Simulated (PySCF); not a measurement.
The cost of calculations on C8H18N2

C8H18N2 (SMILES C=NN(CCC)C(C)(C)C) has 28 atoms, and is taken here as neutral and with spin multiplicity 1. An NMR calculation at the PBE0/pcSseg-1 level (260 basis functions) needed 57 s in PySCF, on 1 thread of an AMD EPYC 9R45 (Zen 5).

Neighbour distances: N–N 1.32 Å, C–N 1.28 to 1.48 Å, C–C 1.52 to 1.53 Å, C–H 1.09 to 1.11 Å. NMR calculations, run with PySCF 2.14.0 (with in-house routines). Settings: pcSseg-1 (260 functions); density fitting. Hardware for each run: 1 thread of an AMD EPYC 9R45 (Zen 5).

Method    Mean C shielding (ppm)  Mean H shielding (ppm)  HOMO–LUMO gap (eV)  Wall time  Notes
PBE0      142.8                   29.38                   6.32                57 s       continuum solvent, dimethylsulfoxide
mPW1PW91  141.6                   29.50                   6.41                52 s

No ratio is drawn from the two times, since the runs differ in settings.

Each time is the wall time of a single run on a host shared with other jobs, which makes it rough. The results hold for the settings shown, and need not be converged.
